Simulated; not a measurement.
# CH3AlClFO: results and run times by method

CH3AlClFO has 8 atoms, and is taken here as neutral and with spin multiplicity 1. A run at the CCSD(T)/def2-TZVPP level (219 basis functions) took 2.5 min, on 2 threads of an Arm Neoverse V2. Every run below took under five minutes.

Neighbour distances include: Al–Cl 2.59 Å, C–Cl 1.84 Å, Al–F 1.65 Å, Al–O 1.68 Å. Single points, run with an electronic-structure code. Each one ran with 2 threads of an Arm Neoverse V2.

| Method | Basis | Energy (hartree) | Correlation energy (hartree) | HOMO–LUMO gap (eV) | Dipole (D) | Wall time | Notes |
| --- | --- | --- | --- | --- | --- | --- | --- |
| LDA | def2-TZVPP (219 functions) | −913.79050 | – | 5.21 | – | 1.6 s |  |
| BLYP-D4 | def2-TZVPP (219 functions) | −917.84770 | – | 5.23 | – | 2.8 s |  |
| B97M-V | def2-TZVPP (219 functions) | −917.63334 | – | 5.86 | – | 14 s |  |
| r²SCAN-D4 | def2-TZVPP (219 functions) | −917.71692 | – | 5.91 | 1.33 | 7.0 s | also forces |
| BHLYP-D4 | def2-TZVPP (219 functions) | −917.78471 | – | 9.61 | – | 4.6 s |  |
| HSE06-D4 | def2-TZVPP (219 functions) | −917.36168 | – | 6.79 | – | 4.8 s |  |
| PBE0-D4 | def2-TZVPP (219 functions) | −917.38536 | – | 7.57 | – | 4.2 s |  |
| B2PLYP | def2-TZVPP (219 functions) | −917.49386 | – | – | – | 7.5 s | 13 frozen orbitals |
| MP2 | def2-QZVPP (401 functions) | −916.63714 | −1.00925 | – | – | 25 s | 13 frozen orbitals |
| RPA@PBE | def2-TZVPP (219 functions) | −916.99386 | −1.45549 | – | – | 7.0 s | 13 frozen orbitals |
| CCSD(T) | def2-TZVPP (219 functions) | −916.58875 | −0.99152 | – | – | 2.5 min | 13 frozen orbitals |

With matching settings and hardware, B2PLYP/def2-TZVPP took about 4.7 times as long as LDA/def2-TZVPP, RPA@PBE/def2-TZVPP about 4.4 times and CCSD(T)/def2-TZVPP about 95 times. No ratio to LDA/def2-TZVPP is drawn for r²SCAN-D4/def2-TZVPP or MP2/def2-QZVPP, since the runs differ in settings.

The CCSD(T)/def2-TZVPP run was launched with `dft run in.yaml --threads 2 --pin off --events-out ev --progress --plain --max-ram 4352MiB`.

Times are wall-clock times, each measured once on a host shared with other jobs, which makes it rough. The times of the program are those of a development build of December 2026. Unless noted, its times include a search for a lower state from other starts. Results belong to these settings; their convergence is not shown here.
